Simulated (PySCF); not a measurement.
# How long does CCSD(T) take for C2H9OSbSi?

C2H9OSbSi has 14 atoms, and is taken here as neutral and with spin multiplicity 1. A run at the CCSD(T)/def2-SVP level (131 basis functions) needed 2.9 min in PySCF, on 2 threads of an Intel Xeon Platinum 8259CL (Cascade Lake). Every run below took under five minutes.

Neighbour distances include: Sb–O 1.97 Å, C–Sb 2.15 Å, Si–O 1.63 Å, Si–H 1.49 Å. Single points, run with PySCF 2.14.0. Settings: density fitting; core potential. Each run used 2 threads of an Intel Xeon Platinum 8259CL (Cascade Lake).

| Method | Basis | Energy (hartree) | Correlation energy (hartree) | HOMO–LUMO gap (eV) | Dipole (D) | Wall time | Notes |
| --- | --- | --- | --- | --- | --- | --- | --- |
| PBE-D4 | def2-TZVPP (311 functions) | −686.37635 | – | 4.35 | 2.15 | 50 s |  |
| SVWN5 | def2-TZVPP (311 functions) | −683.88209 | – | 4.27 | 2.17 | 42 s |  |
| r²SCAN-D4 | def2-TZVPP (311 functions) | −686.70746 | – | 4.85 | 2.21 | 77 s |  |
| B3LYP-D4 | def2-TZVPP (311 functions) | −686.85975 | – | 5.83 | 2.20 | 36 s |  |
| PBE0-D4 | def2-TZVPP (311 functions) | −686.43268 | – | 6.23 | 2.21 | 39 s |  |
| ωB97M-V | def2-TZVPP (311 functions) | −686.58477 | – | 10.06 | 2.24 | 3.3 min |  |
| PBE-QIDH | def2-TZVPP (311 functions) | −686.12182 | – | – | – | 38 s | 12 frozen orbitals |
| MP2 | def2-TZVPP (311 functions) | −685.24014 | −1.07768 | – | – | 11 s | 12 frozen orbitals |
| CCSD(T) | def2-SVP (131 functions) | −684.63539 | −0.78419 | – | – | 2.9 min | 12 frozen orbitals |

At the same numerical settings on the same kind of machine, ωB97M-V/def2-TZVPP took about 4.0 times as long as PBE-D4/def2-TZVPP, PBE-QIDH/def2-TZVPP about 0.76 times and MP2/def2-TZVPP about 0.22 times. A ratio under one can come from fewer iterations or a quieter host. No ratio to PBE-D4/def2-TZVPP is drawn for CCSD(T)/def2-SVP, since the runs differ in settings.

The CCSD(T)/def2-SVP run was launched with `python input.py`.

Each time is the wall time of a single run on a shared host, where other jobs can slow it. The results hold for the settings shown, and need not be converged.
